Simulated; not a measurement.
# The cost of calculations on C5H5NO2

C5H5NO2 (SMILES O=C(O)c1cc[nH]c1) has 13 atoms, and is taken here as neutral and with spin multiplicity 1. A run at the CCSD(T)/def2-SVP level (137 basis functions) took 54 s, on 2 threads of an Arm Neoverse V1. Every run below took under a minute.

Neighbour distances include: C–O 1.21 to 1.36 Å, C–N 1.36 to 1.38 Å, C–C 1.38 to 1.47 Å, O–H 0.97 Å. Single points, run with an electronic-structure code. Each one ran with 2 threads of an Arm Neoverse V1.
- MP2 (def2-TZVPP, 318 functions; 8 frozen orbitals): 15 s; energy −398.04781 hartree, correlation energy −1.45190 hartree
- CCSD(T) (def2-SVP, 137 functions; 8 frozen orbitals): 54 s; energy −397.39286 hartree, correlation energy −1.25248 hartree

No cost ratio is given, since the runs differ in settings.

Another geometry was used too. Neighbour distances include: C–O 1.21 to 1.35 Å, C–N 1.35 to 1.36 Å, C–C 1.36 to 1.45 Å, O–H 0.97 Å. Single point, computed with an electronic-structure code. Settings: def2-SVP (137 functions); no search from other starts. r²SCAN-D4 took 3.3 s on 2 threads of an Arm Neoverse V1. Result: energy −398.25299 hartree, HOMO–LUMO gap 4.72 eV.

The CCSD(T)/def2-SVP run was launched with `dft run input.yaml --threads 2 --pin off --max-ram 5220MiB --events-out events.jsonl --progress --plain --runs-dir runs`.

Each time is the wall time of a single run on a host shared with other jobs, which makes it rough. The program was a development build of December 2026, and later builds may differ in speed. Unless noted, its times include a search for a lower state from other starts. The results hold for the settings shown, and need not be converged.
